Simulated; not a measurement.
# The cost of calculations on C2H2FGa

C2H2FGa (SMILES F[CH][CH+][Ga]) has 6 atoms, and is taken here with a charge of +1 and with spin multiplicity 2. A run at the CCSD(T)/def2-SVP level (84 basis functions) finished in 26 s, on 1 thread of an Intel Xeon Platinum 8259CL (Cascade Lake).

Neighbour distances: Ga–C 1.98 Å, C–F 1.32 Å, C–C 1.34 Å, C–H 1.09 to 1.10 Å. Single points, computed with an electronic-structure code. Settings: unrestricted. Each one ran with 1 thread of an Intel Xeon Platinum 8259CL (Cascade Lake).

| Method | Basis | Energy (hartree) | Correlation energy (hartree) | Wall time | Notes |
| --- | --- | --- | --- | --- | --- |
| PBE0 | def2-TZVPD (186 functions) | −2101.40028 | – | 16 s | also forces |
| MP2 | def2-TZVPP (169 functions) | −2100.07979 | −0.72139 | 23 s | 12 frozen orbitals |
| CCSD(T) | def2-SVP (84 functions) | −2099.53613 | −0.63986 | 26 s | 12 frozen orbitals |

No ratio to PBE0/def2-TZVPD is drawn for MP2/def2-TZVPP or CCSD(T)/def2-SVP, since the runs differ in settings.

Another geometry was used too. Neighbour distances: Ga–C 2.27 Å, C–F 1.32 Å, C–C 1.32 Å, C–H 1.08 to 1.09 Å. Single point, run with an electronic-structure code. Settings: def2-SVP (84 functions); unrestricted; no search from other starts. r²SCAN-D4 took 4.2 s on 1 thread of an Intel Xeon Platinum 8259CL (Cascade Lake). Result: energy −2101.26992 hartree.

The CCSD(T)/def2-SVP run was launched with `dft run input.yaml --threads 1 --pin off --max-ram 2610MiB --events-out events.jsonl --progress --plain --runs-dir runs`.

Times are wall-clock times, each measured once on a shared host, where other jobs can slow it. The program was a development build of December 2026, and later builds may differ in speed. Unless noted, its times include a search for a lower state from other starts. The results hold for the settings shown, and need not be converged.
